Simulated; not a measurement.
Timings for C6H10O: CAM-B3LYP and PBE0

C6H10O has 17 atoms, and is taken here with a charge of −1 and with spin multiplicity 2. A run at the PBE0-D3(BJ)/cc-pVTZ level (350 basis functions) finished in 19 s, on one NVIDIA H100 GPU and 2 threads of an AMD EPYC 7R13 (Zen 3). Every run below took under five minutes.

Neighbour distances: C–O 1.21 Å, C–C 1.34 to 1.51 Å, C–H 1.09 to 1.10 Å. Single points with forces, run with an electronic-structure code. Settings: unrestricted.

Method                Basis                        Energy (hartree)  Wall time  Hardware
CAM-B3LYP-D3(BJ)-ATM  aug-cc-pVDZ (251 functions)  −309.73262        2.2 min    2 threads, AMD EPYC 7R13 (Zen 3)
PBE0-D3(BJ)           cc-pVTZ (350 functions)      −309.60217        19 s       1 × NVIDIA H100 + 2 threads, AMD EPYC 7R13 (Zen 3)

No ratio is drawn from the two times, since the runs differ in hardware and settings.

The PBE0-D3(BJ)/cc-pVTZ run was launched with:
    dft run in.yaml --threads 2 --pin off --events-out ev --progress --plain --max-ram 32768MiB --backend cuda --devices 0, --max-vram 18GiB

Times are wall-clock times, each measured once on a host shared with other jobs, which makes it rough. Other jobs may have used the GPU too. The program was a development build of December 2026, and later builds may differ in speed. Unless noted, its times include a search for a lower state from other starts. The results hold for the settings shown, and need not be converged.
